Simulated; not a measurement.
C2H7NOSi: results and run times by method

C2H7NOSi (SMILES N=CCO[SiH3]) has 12 atoms, and is taken here as neutral and with spin multiplicity 1. A run at the r²SCAN-D4/def2-SVP level (109 basis functions) took 1.8 s, on 2 threads of an Arm Neoverse V2.

Neighbour distances include: Si–O 1.62 Å, C–O 1.39 Å, C–N 1.25 Å, C–C 1.51 Å. Single points, run with an electronic-structure code. Each one ran with 2 threads of an Arm Neoverse V2.

Method     Basis                     Energy (hartree)  Wall time  Notes
r²SCAN-D4  def2-SVP (109 functions)  −499.47861        1.8 s      no search from other starts
HF         STO-3G (36 functions)     −492.02550        0.12 s

No ratio is drawn from the two times, since the runs differ in settings.

The r²SCAN-D4/def2-SVP run was launched with:
    dft run input.yaml --threads 2 --pin off --max-ram 4350MiB --events-out events.jsonl --progress --plain --runs-dir runs

Each time is the wall time of a single run on a shared host, where other jobs can slow it. The times of the program are those of a development build of December 2026. Unless noted, its times include a search for a lower state from other starts. The results hold for the settings shown, and need not be converged.
